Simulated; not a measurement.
# Timings for C6H6BF: r²SCAN and PBE0

C6H6BF (SMILES Bc1ccccc1F) has 14 atoms, and is taken here as neutral and with spin multiplicity 3, which need not be its ground state. A run at the PBE0/def2-SVPD level (211 basis functions) finished in 11 s, on 2 threads of an Intel Xeon 6975P-C (Granite Rapids). Every run below took under a minute.

Neighbour distances include: C–F 1.34 Å, C–C 1.39 to 1.42 Å, B–C 1.54 Å, C–H 1.09 Å. Single point, run with an electronic-structure code. Settings: def2-SVPD (211 functions); unrestricted. PBE0 took 11 s on 2 threads of an Intel Xeon 6975P-C (Granite Rapids). Result: energy −356.14146 hartree.

Another geometry was used too. Neighbour distances include: C–F 1.35 Å, C–C 1.38 to 1.40 Å, B–C 1.55 Å, C–H 1.08 Å. Single point, run with an electronic-structure code. Settings: def2-SVP (142 functions); unrestricted; no search from other starts. r²SCAN-D4 took 5.1 s on 4 threads of an Arm Neoverse V1. Result: energy −356.33439 hartree.

The PBE0/def2-SVPD run was launched with `dft run input.yaml --threads 2 --pin off --max-ram 5220MiB --events-out events.jsonl --progress --plain --runs-dir runs`.

Each time is the wall time of a single run on a shared host, where other jobs can slow it. The times of the program are those of a development build of December 2026. Unless noted, its times include a search for a lower state from other starts. Results belong to these settings; their convergence is not shown here.
